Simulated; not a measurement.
# How long does HSE06 take for La8Al7SbO24?

The system is a supercell of composition La8Al7SbO24 with a charge of +2 per cell. A run at the HSE06 level (40 atoms, 1×1×1 shifted k mesh) needed 50 s, on one NVIDIA H100 GPU and 2 threads of an AMD EPYC 7R13 (Zen 3).

Cell: 40 atoms, edges of 7.544 Å, angles of 90°, 10.73 Å³ per atom. Single points with forces, populations and analysis of states, computed with an electronic-structure code. Settings: a 1×1×1 shifted k mesh; no spin polarisation; symmetry off.

| Method | Basis | Gap (eV) | Largest force (eV/Å) | Wall time | Hardware |
| --- | --- | --- | --- | --- | --- |
| r²SCAN | PAW, 500 eV | 5.29 | 0.272 | 31 s | 2 threads, AMD EPYC 7R13 (Zen 3) |
| HSE06 | PAW, 420 eV | 6.49 | 0.412 | 50 s | 1 × NVIDIA H100 + 2 threads, AMD EPYC 7R13 (Zen 3) |

No ratio is drawn from the two times, since the runs differ in hardware and settings.

The HSE06 run was launched with `dft run in.yaml --threads 2 --pin off --max-ram 30400MiB --runs-dir r --events-out ev --progress --plain --backend cuda --devices 0, --max-vram 18GiB`.

Times are wall-clock times, each measured once on a shared host, where other jobs can slow it. Other jobs may have used the GPU too. The program was a development build of December 2026, and later builds may differ in speed. Gaps lie between the cell's highest filled and lowest empty level on the k mesh. The 1×1×1 mesh is coarse, and a denser one would cost more. The results hold for the settings shown, and need not be converged.
